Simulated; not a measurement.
# Timings for AlSi2H5: HF and r²SCAN

AlSi2H5 has 8 atoms, and is taken here as neutral and with spin multiplicity 1. A run at the r²SCAN-D4/def2-SVP level (79 basis functions) took 3.9 s, on 1 thread of an Intel Xeon at 2.5 GHz (Skylake/Cascade Lake).

Neighbour distances: Al–Si 2.35 to 2.43 Å, Si–H 1.50 to 1.55 Å. No bond of normal length joins AlSi2H4 and H, which come within 2.03 Å. Single points, computed with an electronic-structure code. Each run used 1 thread of an Intel Xeon at 2.5 GHz (Skylake/Cascade Lake).
- r²SCAN-D4 (def2-SVP, 79 functions; no search from other starts): 3.9 s; energy −823.94524 hartree
- HF (STO-3G, 32 functions): 0.48 s; energy −812.89168 hartree

No cost ratio is given, since the runs differ in settings.

The r²SCAN-D4/def2-SVP run was launched with `dft run input.yaml --threads 1 --pin off --max-ram 2610MiB --events-out events.jsonl --progress --plain --runs-dir runs`.

Each time is the wall time of a single run on a host shared with other jobs, which makes it rough. The times of the program are those of a development build of December 2026. Unless noted, its times include a search for a lower state from other starts. Results belong to these settings; their convergence is not shown here.
